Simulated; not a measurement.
# What PBE and CCSD(T) cost for C2H5AlSi

C2H5AlSi has 9 atoms, and is taken here as neutral and with spin multiplicity 1. A run at the CCSD(T)/def2-TZVPP level (216 basis functions) needed 67 s, on 2 threads of an Arm Neoverse V1. Every run below took under five minutes.

Neighbour distances include: Al–Si 2.68 Å, Si–C 1.65 Å, Al–C 2.02 Å, C–C 1.48 Å. Single points, computed with an electronic-structure code. Settings: def2-TZVPP (216 functions). Each one ran with 2 threads of an Arm Neoverse V1.
- PBE-D4: 2.9 s; energy −610.71236 hartree
- r²SCAN-D4: 6.0 s; energy −610.99739 hartree
- B3LYP-D4: 3.6 s; energy −611.15998 hartree
- PBE0-D4: 4.1 s; energy −610.76888 hartree, HOMO–LUMO gap 4.38 eV
- ωB97M-V: 14 s; energy −611.02233 hartree
- CCSD(T) (12 frozen orbitals): 67 s; energy −610.04124 hartree, correlation energy −0.59612 hartree

At the same numerical settings on the same kind of machine, r²SCAN-D4 took about 2.1 times as long as PBE-D4, ωB97M-V about 4.6 times and CCSD(T) about 23 times.

The CCSD(T) run was launched with `dft run in.yaml --threads 2 --pin off --events-out ev --progress --plain --max-ram 4352MiB`.

Each time is the wall time of a single run on a shared host, where other jobs can slow it. The times of the program are those of a development build of December 2026. Unless noted, its times include a search for a lower state from other starts. Results belong to these settings; their convergence is not shown here.
